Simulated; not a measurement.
# Ru3B2: results and run times by method

The system is a crystal of composition Ru3B2. A run at the r²SCAN level (10 atoms, 12×12×2 k mesh) needed 27 s, on 1 thread of an Intel Xeon Platinum 8259CL (Cascade Lake). Every run below took under a minute.

Cell: 10 atoms, space group P6_3/mmc, edges of 2.845, 2.845 and 15.623 Å, angles of 90°, 90° and 120°, 10.95 Å³ per atom. Single points with forces and stress, run with an electronic-structure code. Settings: a 12×12×2 k mesh; no spin polarisation. Each run used 1 thread of an Intel Xeon Platinum 8259CL (Cascade Lake).
- PBE (plane waves to 420 eV with PAW): 12 s; no gap, pressure 0.1 GPa, largest force 0.019 eV/Å
- r²SCAN (plane waves to 500 eV with PAW): 27 s; no gap, pressure −4.4 GPa, largest force 0.062 eV/Å

No cost ratio is given, since the runs differ in settings.

The r²SCAN run was launched with `dft run input.yaml --threads 1 --pin off --max-ram 2560MiB --backend cpu --events-out ev --progress --plain --runs-dir out`.

Each time is the wall time of a single run on a shared host, where other jobs can slow it. The times of the program are those of a development build of December 2026. The results hold for the settings shown, and need not be converged.
